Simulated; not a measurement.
# CH2NSn at 3 levels of theory: results, times and hardware

CH2NSn (SMILES [CH]=[N][SnH]) has 5 atoms, and is taken here as neutral and with spin multiplicity 2. A run at the PBE0/def2-TZVPD level (148 basis functions) took 4.5 s, on 1 thread of an Arm Neoverse V1. Every run below took under ten seconds.

Neighbour distances: Sn–N 2.05 Å, C–N 1.19 Å, Sn–H 1.82 Å, C–H 1.07 Å. Single points, run with an electronic-structure code. Settings: unrestricted. Each one ran with 1 thread of an Intel Xeon Platinum 8259CL (Cascade Lake).

| Method | Basis | Energy (hartree) | Wall time | Notes |
| --- | --- | --- | --- | --- |
| r²SCAN-D4 | def2-SVP (64 functions) | −308.23469 | 3.3 s | no search from other starts; core potential |
| HF | STO-3G (39 functions) | −6055.48107 | 2.8 s |  |

No cost ratio is given, since the runs differ in settings. ⟨S²⟩ of the unrestricted determinant reaches 1.04, against 0.75 for a pure spin state.

Another geometry was used too. Neighbour distances: Sn–N 2.33 Å, C–N 1.15 Å, Sn–H 1.77 Å, C–H 1.09 Å. Single point, computed with an electronic-structure code. Settings: def2-TZVPD (148 functions); unrestricted; no search from other starts; core potential. PBE0 took 4.5 s on 1 thread of an Arm Neoverse V1. Result: energy −308.22214 hartree.

The PBE0/def2-TZVPD run was launched with `dft run input.yaml --threads 1 --pin off --max-ram 2610MiB --events-out events.jsonl --progress --plain --runs-dir runs`.

Each time is the wall time of a single run on a host shared with other jobs, which makes it rough. The program was a development build of December 2026, and later builds may differ in speed. Unless noted, its times include a search for a lower state from other starts. The results hold for the settings shown, and need not be converged.
